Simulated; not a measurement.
How long does r²SCAN take for RhBi2As3?

The system is a crystal of composition RhBi2As3. A relaxation of cell and atoms at the r²SCAN+rVV10 level (6 atoms, 6×6×4 k mesh) finished in 8.7 min, on 2 threads of an Intel Xeon at 2.5 GHz (Skylake/Cascade Lake). Every run below took under ten minutes.

Starting cell: 6 atoms, space group Pmm2, edges of 4.090, 4.314 and 7.817 Å, angles of 90°, 22.99 Å³ per atom. Relaxation of cell and atoms, run with an electronic-structure code. Settings: plane waves to 500 eV with PAW; a 6×6×4 k mesh; no spin polarisation. r²SCAN+rVV10 took 8.7 min on 2 threads of an Intel Xeon at 2.5 GHz (Skylake/Cascade Lake). Result: relaxed volume 23.59 Å³/atom, no gap.

Starting cell: 6 atoms, space group P1, edges of 4.112, 4.273 and 7.867 Å, angles of 89.1°, 89.6° and 90.8°, 23.04 Å³ per atom. Relaxation of cell and atoms, computed with an electronic-structure code. Settings: plane waves to 420 eV with PAW; a 4×4×2 k mesh; no spin polarisation. PBEsol took 5.4 min on 2 threads of an Intel Xeon at 2.5 GHz (Skylake/Cascade Lake). Result: relaxed volume 22.35 Å³/atom, no gap.

The r²SCAN+rVV10 run was launched with:
    dft run input.yaml --threads 2 --pin off --max-ram 2211MiB --backend cpu --events-out ev --progress --plain --runs-dir out

Each time is the wall time of a single run on a shared host, where other jobs can slow it. The program was a development build of December 2026, and later builds may differ in speed. The results hold for the settings shown, and need not be converged.
